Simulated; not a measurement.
What PBE and CCSDT(Q) cost for BSiO

BSiO has 3 atoms, and is taken here as neutral and with spin multiplicity 2. A run at the CCSDT(Q)/cc-pVTZ level (94 basis functions) finished in 41 s, on one NVIDIA H100 GPU and 2 threads of an AMD EPYC 7R13 (Zen 3). Every run below took under a minute.

Neighbour distances: Si–O 1.68 Å, B–O 1.29 Å. Single points, run with an electronic-structure code.

Method          Basis                       Energy (hartree)  Correlation energy (hartree)  Wall time  Hardware                                            Notes
LDA             cc-pVTZ (94 functions)      −387.56808        –                             15 s       1 × NVIDIA H100 + 2 threads, AMD EPYC 7R13 (Zen 3)  unrestricted
PBE             cc-pVTZ (94 functions)      −389.27017        –                             16 s       1 × NVIDIA H100 + 2 threads, AMD EPYC 7R13 (Zen 3)  unrestricted
r²SCAN          cc-pVTZ (94 functions)      −389.45338        –                             15 s       1 × NVIDIA H100 + 2 threads, AMD EPYC 7R13 (Zen 3)  unrestricted
HF              cc-pVTZ (94 functions)      −388.49160        –                             2.8 s      1 thread, AMD EPYC 7R13 (Zen 3)                     unrestricted
B3LYP           cc-pVTZ (94 functions)      −389.56551        –                             12 s       1 × NVIDIA H100 + 2 threads, AMD EPYC 7R13 (Zen 3)  unrestricted
PBE0            cc-pVTZ (94 functions)      −389.29754        –                             13 s       1 × NVIDIA H100 + 2 threads, AMD EPYC 7R13 (Zen 3)  unrestricted
ωB97M-V         cc-pVTZ (94 functions)      −389.50318        –                             13 s       1 × NVIDIA H100 + 2 threads, AMD EPYC 7R13 (Zen 3)  unrestricted
B2PLYP          cc-pVTZ (94 functions)      −389.35484        –                             15 s       1 × NVIDIA H100 + 2 threads, AMD EPYC 7R13 (Zen 3)  7 frozen orbitals; unrestricted
MP2             cc-pVDZ (46 functions)      −388.74622        −0.30524                      0.96 s     1 thread, Arm Neoverse V2                           no frozen orbitals; unrestricted; also forces
RPA@PBE         cc-pVTZ (94 functions)      −389.09286        −0.63435                      14 s       1 × NVIDIA H100 + 2 threads, AMD EPYC 7R13 (Zen 3)  7 frozen orbitals; unrestricted
SC-NEVPT2(3,7)  cc-pVDZ (46 functions)      −388.74148        –                             4.0 s      1 thread, Arm Neoverse V2                           frozen core; restricted open-shell; also forces
CCSD(T)         cc-pVTZ (94 functions)      −388.90381        −0.41220                      18 s       1 × NVIDIA H100 + 2 threads, AMD EPYC 7R13 (Zen 3)  7 frozen orbitals; unrestricted
CCSD(T)         def2-QZVPP (184 functions)  −388.94259        −0.43717                      23 s       4 threads, Arm Neoverse V2                          7 frozen orbitals; unrestricted
CCSDT(Q)        cc-pVTZ (94 functions)      −388.90553        −0.41392                      41 s       1 × NVIDIA H100 + 2 threads, AMD EPYC 7R13 (Zen 3)  7 frozen orbitals; unrestricted

No ratio to PBE/cc-pVTZ is drawn for the higher levels, because of different hardware or settings or searches for a lower state. CCSDT(Q)/cc-pVTZ lies 1.72 millihartree below CCSD(T)/cc-pVTZ. A busy host probably lengthened several of these runs.

The CCSDT(Q)/cc-pVTZ run was launched with:
    dft run in.yaml --threads 2 --pin off --events-out ev --progress --plain --max-ram 24576MiB --backend cuda --devices 0, --max-vram 18GiB

Times are wall-clock times, each measured once on a host shared with other jobs, which makes it rough. Other jobs may have used the GPU too. The program was a development build of December 2026, and later builds may differ in speed. Unless noted, its times include a search for a lower state from other starts. Results belong to these settings; their convergence is not shown here.
